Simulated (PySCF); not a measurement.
# C5H8FN at 2 levels of theory: results, times and hardware

C5H8FN (SMILES C=NC1C(C)C1F) has 15 atoms, and is taken here as neutral and with spin multiplicity 1. A run at the PBE0/def2-SVP level (138 basis functions) needed 7.1 s in PySCF, on 1 thread of an Arm Neoverse V2. Every run below took under a minute.

Neighbour distances: C–F 1.36 Å, C–N 1.25 to 1.40 Å, C–C 1.49 to 1.52 Å, C–H 1.08 to 1.09 Å. NMR calculation with field gradients, run with PySCF 2.14.0 (with in-house routines). Settings: pcSseg-1 (159 functions); density fitting; continuum solvent, dimethylsulfoxide. ωB97X-D took 21 s on 1 thread of an Arm Neoverse V2. Result: mean C shielding 118.8 ppm, mean H shielding 28.12 ppm, HOMO–LUMO gap 10.85 eV.

The geometry is the same as above. Single point, run with PySCF 2.14.0 (with in-house routines). Settings: def2-SVP (138 functions); density fitting; continuum solvent, dimethylsulfoxide. PBE0 took 7.1 s on 1 thread of an Arm Neoverse V2. Result: energy −349.23393 hartree, HOMO–LUMO gap 7.10 eV, dipole 1.80 D.

Each time is the wall time of a single run on a shared host, where other jobs can slow it. The results hold for the settings shown, and need not be converged.
